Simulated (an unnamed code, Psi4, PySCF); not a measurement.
# What PBE and CCSD(T) cost for C2H4F

C2H4F (SMILES C[CH-]F) has 7 atoms, and is taken here with a charge of −1 and with spin multiplicity 1. A run at the CCSD(T)/def2-TZVPPD level (182 basis functions) needed 52 s in the unnamed code, on 2 threads of an Arm Neoverse V1. Every run below took under a minute.

Neighbour distances: C–F 1.49 Å, C–C 1.51 Å, C–H 1.10 to 1.12 Å. Single points, run with the unnamed code. Settings: def2-TZVPPD (182 functions). Hardware for each run: 2 threads of an Arm Neoverse V1.

| Method | Energy (hartree) | Correlation energy (hartree) | HOMO–LUMO gap (eV) | Wall time | Notes |
| --- | --- | --- | --- | --- | --- |
| PBE-D4 | −178.26939 | – | – | 1.9 s |  |
| r²SCAN-D4 | −178.37510 | – | – | 4.5 s |  |
| B3LYP-D4 | −178.48434 | – | – | 3.3 s |  |
| PBE0-D4 | −178.27375 | – | 3.09 | 3.1 s |  |
| ωB97M-V | −178.39748 | – | – | 9.5 s |  |
| CCSD(T) | −178.14382 | −0.66929 | – | 52 s | 3 frozen orbitals |

At the same numerical settings on the same kind of machine, r²SCAN-D4 took about 2.4 times as long as PBE-D4, ωB97M-V about 5.0 times and CCSD(T) about 27 times. The highest filled level lies above zero in at least one run, where the extra charge is then held only by the finite basis.

Another geometry was used too. Neighbour distances: C–F 1.51 Å, C–C 1.53 Å, C–H 1.10 to 1.14 Å. Single points, computed with Psi4 1.11.

| Method | Basis | Energy (hartree) | Correlation energy (hartree) | HOMO–LUMO gap (eV) | Hardware | Notes |
| --- | --- | --- | --- | --- | --- | --- |
| BP86 | cc-pVTZ (146 functions) | −178.45083 | – | 2.69 | 1 thread, AMD EPYC 7B13 (Zen 3) |  |
| ωB97X | pcseg-2 (146 functions) | −178.41655 | – | 7.85 | 1 thread, Intel Xeon Platinum 8581C (Emerald Rapids) |  |
| DSD-PBEPBE | jun-cc-pV(D+d)Z (74 functions) | −178.06965 | – | – | 1 thread, AMD EPYC 7B13 (Zen 3) | 3 frozen orbitals; density fitting; density fitting for correlation |
| MP2 | cc-pVDZ (62 functions) | −177.87149 | −0.47798 | – | 1 thread, Intel Xeon Platinum 8581C (Emerald Rapids) | 3 frozen orbitals |

No ratio to BP86/cc-pVTZ is drawn for ωB97X/pcseg-2, DSD-PBEPBE/jun-cc-pV(D+d)Z or MP2/cc-pVDZ, since the runs differ in hardware or settings. The highest filled level lies above zero in at least one run, where the extra charge is then held only by the finite basis.

Another geometry was used too. Neighbour distances: C–F 1.48 Å, C–C 1.51 Å, C–H 1.11 to 1.13 Å. Single points, computed with PySCF 2.14.0 (with in-house routines). Settings: ma-def2-TZVP (129 functions); density fitting. Each one ran with 1 thread of an Arm Neoverse V1.

| Method | Energy (hartree) | HOMO–LUMO gap (eV) |
| --- | --- | --- |
| PBE-D3(BJ) | −178.26932 | 1.10 |
| r²SCAN-D3(BJ) | −178.37453 | 1.68 |
| B3LYP-D3(BJ) | −178.48308 | 2.21 |

No ratio to PBE-D3(BJ) is drawn for r²SCAN-D3(BJ) or B3LYP-D3(BJ), because of different settings or a very short run. The highest filled level lies above zero in at least one run, where the extra charge is then held only by the finite basis.

The CCSD(T)/def2-TZVPPD run was launched with `dft run in.yaml --threads 2 --pin off --events-out ev --progress --plain --max-ram 4352MiB`.

Each time is the wall time of a single run on a host shared with other jobs, which makes it rough. The unnamed code was a development build of December 2026, and later builds may differ in speed. Unless noted, its times include a search for a lower state from other starts. The results hold for the settings shown, and need not be converged.
